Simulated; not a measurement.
The cost of calculations on C15H24CrN3O3

C15H24CrN3O3 has 46 atoms, and is taken here with a charge of +1 and with spin multiplicity 3, which need not be its ground state. A run at the PBE0-D4/def2-TZVP level (840 basis functions) finished in 11 s, on one NVIDIA H100 GPU and 4 threads of an AMD EPYC 7R13 (Zen 3).

Neighbour distances include: Cr–O 1.96 to 1.97 Å, Cr–N 1.99 to 2.01 Å, C–O 1.28 to 1.29 Å, C–N 1.32 Å. Single points, run with an electronic-structure code. Settings: def2-TZVP (840 functions); unrestricted; no search from other starts; density fitting. Each run used one NVIDIA H100 GPU and 4 threads of an AMD EPYC 7R13 (Zen 3).

Method     Energy (hartree)  Wall time  Notes
PBE-D4     −2019.44105       11 s       started from an earlier run
r²SCAN-D4  −2020.27053       11 s       started from an earlier run
PBE0-D4    −2019.47063       11 s

No ratio to PBE-D4 is drawn for r²SCAN-D4 or PBE0-D4, because of different settings or a start from an earlier run. ⟨S²⟩ of the unrestricted determinant reaches 2.69, against 2.00 for a pure spin state.

The PBE0-D4 run was launched with:
    dft run in.yaml --threads 4 --pin off --events-out ev --progress --plain --max-ram 46080MiB --backend cuda --devices 0, --max-vram 37GiB

Each time is the wall time of a single run on a shared host, where other jobs can slow it. Other jobs may have used the GPU too. The times of the program are those of a development build of December 2026. Results belong to these settings; their convergence is not shown here.
